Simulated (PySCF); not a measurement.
C5H4ClP at 3 levels of theory: results, times and hardware

C5H4ClP (SMILES Clc1ccccp1) has 11 atoms, and is taken here as neutral and with spin multiplicity 1. An NMR calculation at the PBE0/pcSseg-1 level (153 basis functions) took 18 s in PySCF, on 1 thread of an Intel Xeon Platinum 8488C (Sapphire Rapids).

Neighbour distances: C–Cl 1.74 Å, C–P 1.73 to 1.74 Å, C–C 1.38 to 1.39 Å, C–H 1.08 Å. NMR calculations, computed with PySCF 2.14.0 (with in-house routines). Settings: density fitting. Each run used 1 thread of an Intel Xeon Platinum 8488C (Sapphire Rapids).

Method     Basis                          Mean C shielding (ppm)  Mean H shielding (ppm)  HOMO–LUMO gap (eV)  Wall time  Notes
PW91       MINI (47 functions)            96.7                    22.03                   3.52                8.7 s
CAM-B3LYP  6-311+G(2d,p) (229 functions)  32.6                    23.74                   7.45                37 s       also fields on a grid
PBE0       pcSseg-1 (153 functions)       34.2                    23.49                   5.37                18 s       also field gradients and fields on a grid

No ratio to PW91/MINI is drawn for CAM-B3LYP/6-311+G(2d,p) or PBE0/pcSseg-1, since the runs differ in settings.

Times are wall-clock times, each measured once on a shared host, where other jobs can slow it. Results belong to these settings; their convergence is not shown here.
